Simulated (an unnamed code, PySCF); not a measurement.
# The cost of calculations on C3H6BNO2

C3H6BNO2 (SMILES NCC#CB(O)O) has 13 atoms, and is taken here as neutral and with spin multiplicity 1. An NMR calculation at the PBE0/ANO-RCC-VDZP level (128 basis functions) finished in 24 s in PySCF, on 1 thread of an Arm Neoverse V2.

Neighbour distances include: C–N 1.46 Å, B–O 1.35 to 1.37 Å, C–C 1.21 to 1.46 Å, B–C 1.53 Å. NMR calculations, computed with PySCF 2.14.0 (with in-house routines). Settings: density fitting.

| Method | Basis | Mean C shielding (ppm) | Mean H shielding (ppm) | HOMO–LUMO gap (eV) | Wall time | Hardware | Notes |
| --- | --- | --- | --- | --- | --- | --- | --- |
| PBE | MINI (41 functions) | 164.1 | 27.23 | 3.71 | 15 s | 1 thread, AMD EPYC | continuum solvent, acetone; also field gradients and a triplet excitation |
| PBE0 | ANO-RCC-VDZP (128 functions) | 117.5 | 28.74 | 6.88 | 24 s | 1 thread, Arm Neoverse V2 |  |

No ratio is drawn from the two times, since the runs differ in hardware and settings.

Another geometry was used too. Neighbour distances include: C–N 1.46 Å, B–O 1.35 to 1.37 Å, C–C 1.20 to 1.45 Å, B–C 1.53 Å. Single point, run with the unnamed code. Settings: def2-SVP (128 functions); no search from other starts. r²SCAN-D4 result: energy −347.57763 hartree.

The r²SCAN-D4/def2-SVP run was launched with `dft run input.yaml --threads 2 --pin off --max-ram 4350MiB --events-out events.jsonl --progress --plain --runs-dir runs`.

Each time is the wall time of a single run on a shared host, where other jobs can slow it. The unnamed code was a development build of December 2026. The results hold for the settings shown, and need not be converged.
